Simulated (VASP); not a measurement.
# How long does r²SCAN take for Zr3In?

The system is a disordered cell of composition Zr3In. A run at the r²SCAN level (4 atoms, 4×4×4 shifted k mesh) needed 2.7 min in VASP, with 1 MPI rank on an Intel Xeon Platinum 8488C (Sapphire Rapids). Every run below took under five minutes.

Cell: 4 atoms, edges of 5.796, 4.822 and 4.039 Å, angles of 77.5°, 77.1° and 69.4°, 25.46 Å³ per atom. Single point with forces and stress, run with VASP 6.6.1. Settings: plane waves to 520 eV with PAW (In_d, Zr_sv); a 4×4×5 k mesh; no spin polarisation. revPBE took 1.8 min with 1 MPI rank on an Intel Xeon Platinum 8259CL (Cascade Lake). Result: no gap, pressure 0.5 GPa, largest force 0.844 eV/Å.

The forces show that the atoms are well away from equilibrium. A busy host probably lengthened the run of revPBE.

Another structure of this composition: 4 atoms, edges of 4.356, 5.014 and 4.686 Å, angles of 78.8°, 87.4° and 88.8°, 25.07 Å³ per atom. Single point with forces, stress and fields on a grid, run with VASP 6.6.1. Settings: plane waves to 440 eV with PAW (In_d, Zr_sv); a 4×4×4 shifted k mesh; no spin polarisation. r²SCAN took 2.7 min with 1 MPI rank on an Intel Xeon Platinum 8488C (Sapphire Rapids). Result: no gap, pressure −1.5 GPa, largest force 2.643 eV/Å.

The forces show that the atoms are well away from equilibrium. The time of r²SCAN includes a first step with PBE, which took 46 s.

Each step of the r²SCAN run was launched with `mpirun -np 1 vasp_std > vasp.out`.

Each time is the wall time of a single run on a shared host, where other jobs can slow it. The results hold for the settings shown, and need not be converged.
